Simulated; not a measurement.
NaTlTe2: results and run times by method

The system is a crystal of composition NaTlTe2. A run at the HSE06 level (8 atoms, 4×4×4 k mesh) finished in 1.7 min, on one NVIDIA H100 GPU and 2 threads of an AMD EPYC 7R13 (Zen 3).

Cell: 8 atoms, space group I-42d, edges of 7.985 Å, angles of 126.2°, 126.2° and 79.6°, 40.05 Å³ per atom. Single points with forces, stress and bands on a path, computed with an electronic-structure code. Settings: no spin polarisation.

Method  Basis        k mesh  Gap (eV)  Pressure (GPa)  Largest force (eV/Å)  Wall time  Hardware                                            Notes
PBE     PAW, 420 eV  6×6×6   0.65      0.8             0.126                 51 s       2 threads, AMD EPYC 7R13 (Zen 3)                    also fields on a grid
r²SCAN  PAW, 500 eV  6×6×6   0.94      0.0             0.001                 47 s       2 threads, AMD EPYC 7R13 (Zen 3)                    also fields on a grid
HSE06   PAW, 420 eV  4×4×4   1.27      −0.2            0.116                 1.7 min    1 × NVIDIA H100 + 2 threads, AMD EPYC 7R13 (Zen 3)
PBE0    PAW, 420 eV  4×4×4   1.86      −0.3            0.134                 2.0 min    1 × NVIDIA H100 + 2 threads, AMD EPYC 7R13 (Zen 3)  also fields on a grid

No ratio to PBE is drawn for r²SCAN, HSE06 or PBE0, since the runs differ in hardware or settings.

Starting cell: 8 atoms, space group I-42d, edges of 8.174 Å, angles of 127.6°, 127.6° and 77.2°, 41.54 Å³ per atom. Relaxation of cell and atoms, run with an electronic-structure code. Settings: plane waves to 500 eV with PAW; a 4×4×4 k mesh; no spin polarisation. r²SCAN took 96 s on 2 threads of an AMD EPYC 7R13 (Zen 3). Result: relaxed volume 40.05 Å³/atom, gap 0.94 eV.

The r²SCAN (relaxation) run was launched with:
    dft run input.yaml --threads 2 --pin off --max-ram 20275MiB --backend cpu --events-out ev --progress --plain --runs-dir out

Each time is the wall time of a single run on a shared host, where other jobs can slow it. Other jobs may have used the GPU too. The times of the program are those of a development build of December 2026. Gaps are read on the k mesh, which can miss the band edges. Results belong to these settings; their convergence is not shown here.
